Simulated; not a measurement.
# How long does CCSD(T) take for CH4ClFSiTe?

CH4ClFSiTe (SMILES C[Si](F)(Cl)[TeH]) has 9 atoms, and is taken here as neutral and with spin multiplicity 1. A run at the CCSD(T)/def2-SVP level (110 basis functions) needed 17 s, on 2 threads of an Arm Neoverse V1.

Neighbour distances include: Si–Te 2.48 Å, Si–Cl 2.06 Å, Si–F 1.62 Å, Si–C 1.85 Å. Single points, run with an electronic-structure code. Settings: core potential. Each one ran with 2 threads of an Arm Neoverse V1.

| Method | Basis | Energy (hartree) | Correlation energy (hartree) | HOMO–LUMO gap (eV) | Dipole (D) | Wall time | Notes |
| --- | --- | --- | --- | --- | --- | --- | --- |
| PBE0 | def2-SVPD (161 functions) | −1157.48378 | – | 5.93 | 2.26 | 7.5 s | also forces |
| MP2 | def2-TZVPP (252 functions) | −1156.51410 | −1.19933 | – | – | 9.0 s | 16 frozen orbitals |
| CCSD(T) | def2-SVP (110 functions) | −1155.60001 | −0.73911 | – | – | 17 s | 16 frozen orbitals |

No ratio to PBE0/def2-SVPD is drawn for MP2/def2-TZVPP or CCSD(T)/def2-SVP, since the runs differ in settings.

Another geometry was used too. Neighbour distances include: Si–Te 2.48 Å, Si–Cl 2.01 Å, Si–F 1.62 Å, Si–C 1.89 Å. Single point, run with an electronic-structure code. Settings: def2-SVP (110 functions); no search from other starts; core potential. r²SCAN-D4 took 2.5 s on 2 threads of an Arm Neoverse V1. Result: energy −1157.85140 hartree.

The CCSD(T)/def2-SVP run was launched with `dft run input.yaml --threads 2 --pin off --max-ram 4350MiB --events-out events.jsonl --progress --plain --runs-dir runs`.

Times are wall-clock times, each measured once on a shared host, where other jobs can slow it. The program was a development build of December 2026, and later builds may differ in speed. Unless noted, its times include a search for a lower state from other starts. Results belong to these settings; their convergence is not shown here.
